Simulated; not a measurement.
# C2H3Ca at 2 levels of theory: results, times and hardware

C2H3Ca has 6 atoms, and is taken here with a charge of +1 and with spin multiplicity 1. A run at the r²SCAN-D4/def2-SVP level (67 basis functions) took 1.5 s, on 1 thread of an Arm Neoverse V2. Every run below took under ten seconds.

Neighbour distances: Ca–C 2.32 Å, C–C 1.31 Å, C–H 1.09 to 1.10 Å. Single points, computed with an electronic-structure code. Each run used 1 thread of an Arm Neoverse V2.

| Method | Basis | Energy (hartree) | Wall time | Notes |
| --- | --- | --- | --- | --- |
| r²SCAN-D4 | def2-SVP (67 functions) | −755.09633 | 1.5 s | no search from other starts |
| HF | STO-3G (26 functions) | −746.26811 | 0.10 s |  |

No ratio is drawn from the two times, since the runs differ in settings.

The r²SCAN-D4/def2-SVP run was launched with `dft run input.yaml --threads 1 --pin off --max-ram 2610MiB --events-out events.jsonl --progress --plain --runs-dir runs`.

Each time is the wall time of a single run on a host shared with other jobs, which makes it rough. The times of the program are those of a development build of December 2026. Unless noted, its times include a search for a lower state from other starts. The results hold for the settings shown, and need not be converged.
